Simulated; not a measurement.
# ZnSnO2: results and run times by method

The system is a periodic cell of composition ZnSnO2. A run at the HSE06 level (4 atoms, 6×6×4 k mesh) took 18 min, on 1 thread of an Intel Xeon at 2.7 GHz.

Cell: 4 atoms, edges of 3.431, 3.600 and 5.244 Å, angles of 75.4°, 89.7° and 89.8°, 15.67 Å³ per atom. Single points with forces, stress, bands on a path, DOS and populations, computed with an electronic-structure code. Settings: plane waves to 420 eV with PAW; no spin polarisation. Each run used 1 thread of an Intel Xeon at 2.7 GHz.

| Method | k mesh | Gap (eV) | Pressure (GPa) | Largest force (eV/Å) | Wall time | Notes |
| --- | --- | --- | --- | --- | --- | --- |
| LDA | 8×8×6 | 0.80 | −8.0 | 0.278 | 3.0 min | also Bader charges and fields on a grid |
| PBE | 8×8×6 | 0.84 | 0.0 | 0.004 | 3.0 min | also Bader charges |
| HSE06 | 6×6×4 | 1.73 | −3.8 | 0.503 | 18 min |  |

No ratio to PBE is drawn for HSE06, since the runs differ in settings.

The HSE06 run was launched with `dft run input.yaml --threads 1 --pin off --max-ram 2560MiB --backend cpu --events-out ev --progress --plain --runs-dir out`.

Each time is the wall time of a single run on a shared host, where other jobs can slow it. The times of the program are those of a development build of December 2026. Gaps are read on the k mesh, which can miss the band edges. Results belong to these settings; their convergence is not shown here.
